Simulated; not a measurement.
Timings for CH6AlFOSi: HF and r²SCAN

CH6AlFOSi has 11 atoms, and is taken here as neutral and with spin multiplicity 1. A run at the r²SCAN-D4/def2-SVP level (108 basis functions) finished in 2.2 s, on 2 threads of an Arm Neoverse V1. Every run below took under ten seconds.

Neighbour distances include: Si–F 1.62 Å, Al–O 1.65 Å, C–O 1.40 Å, Si–H 1.46 to 1.47 Å. No bond of normal length joins CH3AlO and SiH3F, which come within 2.96 Å. Single points, run with an electronic-structure code. Hardware for each run: 2 threads of an Arm Neoverse V1.

Method     Basis                     Energy (hartree)  Wall time  Notes
r²SCAN-D4  def2-SVP (108 functions)  −748.24972        2.2 s      no search from other starts
HF         STO-3G (39 functions)     −737.36857        0.16 s

No ratio is drawn from the two times, since the runs differ in settings.

The r²SCAN-D4/def2-SVP run was launched with:
    dft run input.yaml --threads 2 --pin off --max-ram 4350MiB --events-out events.jsonl --progress --plain --runs-dir runs

Each time is the wall time of a single run on a shared host, where other jobs can slow it. The program was a development build of December 2026, and later builds may differ in speed. Unless noted, its times include a search for a lower state from other starts. The results hold for the settings shown, and need not be converged.
